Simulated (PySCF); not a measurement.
C13H8FNOSe: results and run times by method

C13H8FNOSe (SMILES O=c1c2ccccc2[se]n1-c1ccc(F)cc1) has 25 atoms, and is taken here as neutral and with spin multiplicity 1. An NMR calculation at the B3LYP/pcSseg-1 level (353 basis functions) needed 4.3 min in PySCF, on 1 thread of an AMD EPYC 9R14 (Zen 4).

Neighbour distances include: N–Se 1.88 Å, C–Se 1.88 Å, C–F 1.35 Å, C–O 1.21 Å. NMR calculations, run with PySCF 2.14.0 (with in-house routines). Settings: pcSseg-1 (353 functions); density fitting. Hardware for each run: 1 thread of an AMD EPYC 9R14 (Zen 4).

Method  Mean C shielding (ppm)  Mean H shielding (ppm)  HOMO–LUMO gap (eV)  Wall time
PBE     47.0                    23.85                   2.72                5.4 min
B3LYP   43.0                    24.01                   4.22                4.3 min
PBE0    48.9                    23.75                   4.60                3.9 min

No ratio to PBE is drawn for B3LYP or PBE0, because of possibly different loads on the hosts. A busy host probably lengthened the runs of PBE, B3LYP and PBE0.

Times are wall-clock times, each measured once on a shared host, where other jobs can slow it. Results belong to these settings; their convergence is not shown here.
